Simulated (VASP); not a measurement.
# The cost of calculations on TiAsS3

The system is a crystal of composition TiAsS3. A run at the r²SCAN level (5 atoms, 12×12×12 k mesh) finished in 20 min in VASP, with 1 MPI rank on an Intel Xeon.

Cell: 5 atoms, space group R3m, edges of 4.909 Å, angles of 86.8°, 23.56 Å³ per atom. Single points with forces and stress, computed with VASP 6.6.1. Settings: a 12×12×12 k mesh; no spin polarisation.

| Method | Basis | Gap (eV) | Pressure (GPa) | Largest force (eV/Å) | Wall time | Hardware |
| --- | --- | --- | --- | --- | --- | --- |
| PBE | PAW (As, S, Ti_sv), 520 eV | none | 0.0 | 0.020 | 4.2 min | 1 MPI rank, Intel Xeon 6975P-C (Granite Rapids) |
| r²SCAN | PAW (As, S, Ti_sv), 550 eV | none | −1.2 | 0.330 | 20 min | 1 MPI rank, Intel Xeon |

No ratio is drawn from the two times, since the runs differ in hardware and settings. The time of r²SCAN includes a first step with PBE, which took 5.2 min.

Each step of the r²SCAN run was launched with `mpirun -np 1 vasp_std > vasp.out`.

Times are wall-clock times, each measured once on a host shared with other jobs, which makes it rough. Results belong to these settings; their convergence is not shown here.
